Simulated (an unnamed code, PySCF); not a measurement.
# C4H3FS2: results and run times by method

C4H3FS2 (SMILES Fc1ccc(S)s1) has 10 atoms, and is taken here as neutral and with spin multiplicity 1. A run at the CCSD(T)/def2-SVP level (121 basis functions) took 16 s in the unnamed code, on 2 threads of an Intel Xeon at 2.7 GHz.

Neighbour distances include: C–S 1.73 to 1.76 Å, C–F 1.33 Å, C–C 1.35 to 1.41 Å, S–H 1.33 Å. NMR calculations with field gradients, computed with PySCF 2.14.0 (with in-house routines). Settings: pcSseg-1 (148 functions); density fitting. Each one ran with 1 thread of an Intel Xeon 6975P-C (Granite Rapids).

| Method | Mean C shielding (ppm) | Mean H shielding (ppm) | HOMO–LUMO gap (eV) | Notes |
| --- | --- | --- | --- | --- |
| BP86 | 50.2 | 26.28 | 3.56 | also a triplet excitation |
| PBE0 | 52.3 | 26.17 | 5.57 |  |

Another geometry was used too. Neighbour distances include: C–S 1.74 to 1.76 Å, C–F 1.33 Å, C–C 1.37 to 1.43 Å, S–H 1.36 Å. Single points, computed with the unnamed code. Each one ran with 2 threads of an Intel Xeon at 2.7 GHz.

| Method | Basis | Energy (hartree) | Correlation energy (hartree) | Wall time | Notes |
| --- | --- | --- | --- | --- | --- |
| MP2 | def2-TZVPP (281 functions) | −1049.02451 | −1.22318 | 11 s | 15 frozen orbitals |
| CCSD(T) | def2-SVP (121 functions) | −1048.26928 | −1.04497 | 16 s | 15 frozen orbitals |

No ratio is drawn from the two times, since the runs differ in settings.

Neighbour distances include: C–S 1.73 to 1.76 Å, C–F 1.33 Å, C–C 1.35 to 1.41 Å, S–H 1.33 Å. Single point, computed with the unnamed code. Settings: def2-SVP (121 functions); no search from other starts. r²SCAN-D4 took 1.9 s on 2 threads of an Intel Xeon at 2.7 GHz. Result: energy −1049.80285 hartree, HOMO–LUMO gap 4.09 eV.

The CCSD(T)/def2-SVP run was launched with `dft run input.yaml --threads 2 --pin off --max-ram 5220MiB --events-out events.jsonl --progress --plain --runs-dir runs`.

Each time is the wall time of a single run on a shared host, where other jobs can slow it. The times of the unnamed code are those of a development build of December 2026. Unless noted, its times include a search for a lower state from other starts. Results belong to these settings; their convergence is not shown here.
